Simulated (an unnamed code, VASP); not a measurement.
# How long does HSE06 take for Ge5Si3?

The system is a periodic cell of composition Ge5Si3. A run at the HSE06 level (64 atoms, 1×1×1 shifted k mesh) finished in 26 s in the unnamed code, on one NVIDIA GB200 GPU and 8 threads of an Arm Neoverse V2.

Cell: 64 atoms, space group P1, edges of 11.148 Å, angles of 90°, 21.65 Å³ per atom. Single point with forces, populations and analysis of states, computed with the unnamed code. Settings: plane waves to 420 eV with PAW; a 1×1×1 shifted k mesh; no spin polarisation; symmetry off. HSE06 took 26 s on one NVIDIA GB200 GPU and 8 threads of an Arm Neoverse V2. Result: gap 1.71 eV, largest force 0.038 eV/Å.

The cell is the same as above. Single point with forces and stress, computed with VASP 6.6.1. Settings: plane waves to 550 eV with PAW (Ge_d, Si); a 1×1×1 shifted k mesh; no spin polarisation; symmetry off; PBEsol. Result: gap 1.00 eV, pressure 0.0 GPa, largest force 0.035 eV/Å.

The HSE06 run was launched with `dft run in.yaml --threads 8 --pin off --max-ram 118750MiB --runs-dir r --events-out ev --progress --plain --backend cuda --devices 0, --max-vram 170GiB`.

Each time is the wall time of a single run on a host shared with other jobs, which makes it rough. Other jobs may have used the GPU too. The unnamed code was a development build of December 2026, and later builds may differ in speed. Gaps are read on the k mesh, which can miss the band edges. The results hold for the settings shown, and need not be converged.
